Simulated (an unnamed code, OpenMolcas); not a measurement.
The cost of calculations on CH6FNSi

CH6FNSi has 10 atoms, and is taken here with a charge of +1 and with spin multiplicity 2. A run at the CCSD(T)/cc-pVDZ level (90 basis functions) finished in 56 s in the unnamed code, on 1 thread of an AMD EPYC 9R45 (Zen 5).

Neighbour distances include: Si–C 1.91 Å, C–F 1.42 Å, C–N 1.40 Å, Si–H 1.48 to 1.49 Å. Single points, computed with the unnamed code. Settings: cc-pVDZ (90 functions); unrestricted. Hardware for each run: 1 thread of an AMD EPYC 9R45 (Zen 5).

Method   Energy (hartree)  Correlation energy (hartree)  Wall time  Notes
BLYP     −485.36629        –                             7.8 s
PBE      −485.05621        –                             8.7 s
r²SCAN   −485.29716        –                             11 s
HF       −483.83562        –                             2.9 s
B3LYP    −485.43919        –                             8.1 s
PBE0     −485.08773        –                             8.1 s
ωB97M-V  −485.31173        –                             64 s
B2PLYP   −485.10584        –                             12 s       8 frozen orbitals
MP2      −484.39435        −0.55873                      12 s       8 frozen orbitals
RPA@PBE  −484.75134        −1.00102                      15 s       8 frozen orbitals
CCSD(T)  −484.46441        −0.62880                      56 s       8 frozen orbitals

No ratio to PBE is drawn for the higher levels, because of different settings or searches for a lower state. MP2 gives 89 % of the correlation energy of CCSD(T).

The geometry is the same as above. Single points, run with OpenMolcas 26.06. Settings: cc-pVDZ (90 functions). Hardware for each run: 1 thread of an AMD EPYC 7R43 (Zen 3).

Method   Energy (hartree)  Notes
PBE      −485.05621        unrestricted
r²SCAN   −485.29717        unrestricted
HF       −483.83562        unrestricted
B3LYP    −485.43919        unrestricted
CCSD(T)  −484.46441        8 frozen orbitals; restricted open-shell

The CCSD(T) (unnamed code) run was launched with:
    dft run input.yaml --threads 1 --pin off --max-ram 2610MiB --events-out events.jsonl --progress --plain --runs-dir runs

Each time is the wall time of a single run on a shared host, where other jobs can slow it. The unnamed code was a development build of December 2026, and later builds may differ in speed. Unless noted, its times include a search for a lower state from other starts. The results hold for the settings shown, and need not be converged.
